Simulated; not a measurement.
# Mg4TeO3 at 3 levels of theory: results, times and hardware

The system is a crystal of composition Mg4TeO3. A run at the HSE06 level (8 atoms, 4×2×2 k mesh) finished in 47 s, on 4 threads of an Arm Neoverse V2. Every run below took under a minute.

Cell: 8 atoms, space group Amm2, edges of 3.551, 6.139 and 6.139 Å, angles of 89.4°, 90° and 90°, 16.73 Å³ per atom. Single points with forces, stress and bands on a path, run with an electronic-structure code. Settings: no spin polarisation. Each run used 4 threads of an Arm Neoverse V2.

| Method | Basis | k mesh | Gap (eV) | Pressure (GPa) | Largest force (eV/Å) | Wall time | Notes |
| --- | --- | --- | --- | --- | --- | --- | --- |
| PBE | PAW, 420 eV | 8×4×4 | none | 2.1 | 0.219 | 12 s |  |
| r²SCAN | PAW, 500 eV | 8×4×4 | 0.20 | 0.0 | 0.004 | 14 s | also fields on a grid |
| HSE06 | PAW, 420 eV | 4×2×2 | 0.57 | −0.1 | 0.055 | 47 s |  |

No ratio to PBE is drawn for r²SCAN or HSE06, since the runs differ in settings.

Starting cell: 8 atoms, space group Amm2, edges of 3.563, 6.216 and 6.216 Å, angles of 89.1°, 90° and 90°, 17.21 Å³ per atom. Relaxation of cell and atoms, run with an electronic-structure code. Settings: plane waves to 500 eV with PAW; a 6×4×4 k mesh; no spin polarisation. r²SCAN took 53 s on 4 threads of an Arm Neoverse V2. Result: relaxed volume 16.73 Å³/atom, gap 0.20 eV.

The HSE06 run was launched with `dft run input.yaml --threads 4 --pin off --max-ram 5529MiB --backend cpu --events-out ev --progress --plain --runs-dir out`.

Each time is the wall time of a single run on a shared host, where other jobs can slow it. The times of the program are those of a development build of December 2026. Gaps are read on the k mesh, which can miss the band edges. The results hold for the settings shown, and need not be converged.
